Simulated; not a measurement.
# How long does r²SCAN take for AgTlS2?

The system is a crystal of composition AgTlS2. A run at the r²SCAN level (8 atoms, 6×4×4 k mesh) took 37 s, on 2 threads of an Arm Neoverse V2. Every run below took under five minutes.

Cell: 8 atoms, space group Pmc2_1, edges of 4.127, 7.285 and 6.846 Å, angles of 90°, 25.73 Å³ per atom. Single points with forces, stress and bands on a path, run with an electronic-structure code. Settings: a 6×4×4 k mesh; no spin polarisation. Hardware for each run: 2 threads of an Arm Neoverse V2.

| Method | Basis | Gap (eV) | Pressure (GPa) | Largest force (eV/Å) | Wall time |
| --- | --- | --- | --- | --- | --- |
| PBE | PAW, 420 eV | none | 1.6 | 0.168 | 20 s |
| r²SCAN | PAW, 500 eV | none | 0.0 | 0.002 | 37 s |

No ratio is drawn from the two times, since the runs differ in settings.

Starting cell: 8 atoms, space group Pmc2_1, edges of 4.111, 7.170 and 6.761 Å, angles of 90°, 24.91 Å³ per atom. Relaxation of cell and atoms, run with an electronic-structure code. Settings: plane waves to 500 eV with PAW; a 6×4×4 k mesh; no spin polarisation. r²SCAN+rVV10 took 1.7 min on 4 threads of an Arm Neoverse V2. Result: relaxed volume 25.27 Å³/atom, gap 0.09 eV.

The r²SCAN run was launched with `dft run input.yaml --threads 2 --pin off --max-ram 3686MiB --backend cpu --events-out ev --progress --plain --runs-dir out`.

Times are wall-clock times, each measured once on a shared host, where other jobs can slow it. The times of the program are those of a development build of December 2026. Gaps are read on the k mesh, which can miss the band edges. Results belong to these settings; their convergence is not shown here.
